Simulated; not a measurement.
# Timings for Au2Cl2: PBE, PBE0 and more

Au2Cl2 has 4 atoms, and is taken here as neutral and with spin multiplicity 3, which need not be its ground state. A run at the PBE0-D4/def2-TZVP level (154 basis functions) took 12 s, on 4 threads of an Arm Neoverse V2.

Neighbour distances: Au–Cl 2.23 to 2.36 Å. Single points, computed with an electronic-structure code. Settings: def2-TZVP (154 functions); unrestricted; no search from other starts; core potential. Each run used 4 threads of an Arm Neoverse V2.

| Method | Energy (hartree) | Wall time | Notes |
| --- | --- | --- | --- |
| PBE-D4 | −1191.63770 | 7.0 s | started from an earlier run |
| r²SCAN-D4 | −1191.97802 | 18 s | started from an earlier run |
| PBE0-D4 | −1191.59724 | 12 s |  |

No ratio to PBE-D4 is drawn for r²SCAN-D4 or PBE0-D4, because of different settings or a start from an earlier run.

The PBE0-D4 run was launched with `dft run in.yaml --threads 4 --pin off --events-out ev --progress --plain --max-ram 3916MiB`.

Each time is the wall time of a single run on a shared host, where other jobs can slow it. The times of the program are those of a development build of December 2026. Results belong to these settings; their convergence is not shown here.
